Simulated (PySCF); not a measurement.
# How long does PBE0 take for C3H5NOSSi?

C3H5NOSSi (SMILES [SiH3]Sc1ccno1) has 12 atoms, and is taken here as neutral and with spin multiplicity 1. A TDDFT calculation at the PBE0/def2-SVPD level (194 basis functions) took 29 s in PySCF, on 1 thread of an Intel Xeon 6975P-C (Granite Rapids).

Neighbour distances include: Si–S 2.18 Å, C–S 1.72 Å, N–O 1.36 Å, C–O 1.34 Å. TDDFT calculation with polarisability and fields on a grid, computed with PySCF 2.14.0 (with in-house routines). Settings: def2-SVPD (194 functions); density fitting. PBE0 (6 singlets and 2 triplets) took 29 s on 1 thread of an Intel Xeon 6975P-C (Granite Rapids). Result: lowest singlet excitation 5.21 eV, HOMO–LUMO gap 6.14 eV.

Another geometry was used too. Neighbour distances include: Si–S 2.17 Å, C–S 1.74 Å, N–O 1.37 Å, C–O 1.34 Å. TDDFT calculation with polarisability, computed with PySCF 2.14.0 (with in-house routines). Settings: def2-SVPD (194 functions); density fitting; continuum solvent, acetonitrile. CAM-B3LYP (6 singlets) took 72 s on 1 thread of an Intel Xeon at 2.5 GHz. Result: lowest singlet excitation 5.50 eV, HOMO–LUMO gap 8.52 eV.

Times are wall-clock times, each measured once on a shared host, where other jobs can slow it. The results hold for the settings shown, and need not be converged.
